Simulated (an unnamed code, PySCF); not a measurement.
# C4H12OSi at 4 levels of theory: results, times and hardware

C4H12OSi (SMILES CCCCO[SiH3]) has 18 atoms, and is taken here as neutral and with spin multiplicity 1. An NMR calculation at the PBE0/pcSseg-1 level (169 basis functions) finished in 11 s in PySCF, on 1 thread of an AMD EPYC 9B45 (Zen 5).

Neighbour distances include: Si–O 1.62 Å, C–O 1.40 Å, C–C 1.52 to 1.53 Å, Si–H 1.45 to 1.47 Å. NMR calculations, run with PySCF 2.14.0 (with in-house routines). Settings: density fitting. Each one ran with 1 thread of an AMD EPYC 9B45 (Zen 5).
- BP86 (6-31G*, 112 functions): 18 s; mean C shielding 156.2 ppm, mean H shielding 29.55 ppm, HOMO–LUMO gap 6.19 eV
- CAM-B3LYP (def2-SVPD, 223 functions): 22 s; mean C shielding 158.7 ppm, mean H shielding 29.27 ppm, HOMO–LUMO gap 10.56 eV
- PBE0 (pcSseg-1, 169 functions): 11 s; mean C shielding 149.5 ppm, mean H shielding 29.11 ppm, HOMO–LUMO gap 8.48 eV

No ratio to BP86/6-31G* is drawn for CAM-B3LYP/def2-SVPD or PBE0/pcSseg-1, since the runs differ in settings.

Neighbour distances include: Si–O 1.62 Å, C–O 1.40 Å, C–C 1.52 to 1.53 Å, Si–H 1.45 to 1.47 Å. Single point, computed with the unnamed code. Settings: def2-SVP (148 functions); no search from other starts. r²SCAN-D4 result: energy −523.94745 hartree.

The r²SCAN-D4/def2-SVP run was launched with `dft run input.yaml --threads 4 --pin off --max-ram 7830MiB --events-out events.jsonl --progress --plain --runs-dir runs`.

Each time is the wall time of a single run on a shared host, where other jobs can slow it. The unnamed code was a development build of December 2026. Results belong to these settings; their convergence is not shown here.
